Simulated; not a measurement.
# How long does CCSD(T) take for C2H2BF?

C2H2BF has 6 atoms, and is taken here as neutral and with spin multiplicity 1. A run at the CCSD(T)/def2-TZVPP level (152 basis functions) needed 29 s, on 2 threads of an Intel Xeon Platinum 8259CL (Cascade Lake). Every run below took under a minute.

Neighbour distances: C–F 1.32 Å, C–C 1.47 Å, B–C 1.57 Å, C–H 1.10 to 1.11 Å. Single points, computed with an electronic-structure code. Settings: def2-TZVPP (152 functions). Each one ran with 2 threads of an Intel Xeon Platinum 8259CL (Cascade Lake).
- PBE-D4: 3.1 s; energy −201.71072 hartree
- r²SCAN-D4: 4.9 s; energy −201.83524 hartree
- B3LYP-D4: 3.4 s; energy −201.95814 hartree
- PBE0-D4: 3.6 s; energy −201.71658 hartree, HOMO–LUMO gap 4.15 eV
- ωB97M-V: 8.5 s; energy −201.88487 hartree
- CCSD(T) (4 frozen orbitals): 29 s; energy −201.55913 hartree, correlation energy −0.67782 hartree

No ratio to PBE-D4 is drawn for the higher levels, because of possibly different loads on the hosts.

The CCSD(T) run was launched with `dft run in.yaml --threads 2 --pin off --events-out ev --progress --plain --max-ram 4352MiB`.

Each time is the wall time of a single run on a host shared with other jobs, which makes it rough. The times of the program are those of a development build of December 2026. Unless noted, its times include a search for a lower state from other starts. Results belong to these settings; their convergence is not shown here.
